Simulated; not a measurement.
# ZrN2H4Cl2 at 2 levels of theory: results, times and hardware

ZrN2H4Cl2 has 9 atoms, and is taken here as neutral and with spin multiplicity 1. A run at the r²SCAN-D4/def2-SVP level (115 basis functions) took 3.3 s, on 2 threads of an Arm Neoverse V1. Every run below took under ten seconds.

Neighbour distances include: Zr–Cl 2.33 to 2.48 Å, Zr–N 2.09 to 2.90 Å, N–Cl 2.06 Å, N–N 1.28 Å. Single points, run with an electronic-structure code. Hardware for each run: 2 threads of an Arm Neoverse V1.

| Method | Basis | Energy (hartree) | HOMO–LUMO gap (eV) | Wall time | Notes |
| --- | --- | --- | --- | --- | --- |
| r²SCAN-D4 | def2-SVP (115 functions) | −1078.91360 | 3.40 | 3.3 s | no search from other starts; core potential |
| HF | STO-3G (59 functions) | −4522.29630 | – | 0.60 s |  |

No cost ratio is given, since the runs differ in settings.

The r²SCAN-D4/def2-SVP run was launched with `dft run input.yaml --threads 2 --pin off --max-ram 5220MiB --events-out events.jsonl --progress --plain --runs-dir runs`.

Each time is the wall time of a single run on a shared host, where other jobs can slow it. The times of the program are those of a development build of December 2026. Unless noted, its times include a search for a lower state from other starts. The results hold for the settings shown, and need not be converged.
